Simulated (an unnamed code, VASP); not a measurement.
# The cost of calculations on HgSb

The system is a crystal of composition HgSb. A relaxation of cell and atoms at the r²SCAN level (2 atoms, 6×6×6 k mesh) took 24 s in the unnamed code, on 1 thread of an Arm Neoverse V1.

Starting cell: 2 atoms, space group Pm-3m, edges of 3.292 Å, angles of 90°, 17.84 Å³ per atom. Relaxation of cell and atoms, computed with the unnamed code. Settings: plane waves to 500 eV with PAW; a 6×6×6 k mesh; no spin polarisation. r²SCAN took 24 s on 1 thread of an Arm Neoverse V1. Result: relaxed volume 25.91 Å³/atom, no gap.

Starting cell: 2 atoms, space group Pm-3m, edges of 3.746 Å, angles of 90°, 26.29 Å³ per atom. Relaxation of cell and atoms, computed with VASP 6.6.1. Settings: plane waves to 600 eV with PAW (Hg, Sb); a 12×12×12 k mesh; no spin polarisation; PBE. Result: relaxed volume 26.37 Å³/atom, no gap.

The r²SCAN run was launched with `dft run input.yaml --threads 1 --pin off --max-ram 2560MiB --backend cpu --events-out ev --progress --plain --runs-dir out`.

Times are wall-clock times, each measured once on a host shared with other jobs, which makes it rough. The unnamed code was a development build of December 2026, and later builds may differ in speed. Results belong to these settings; their convergence is not shown here.
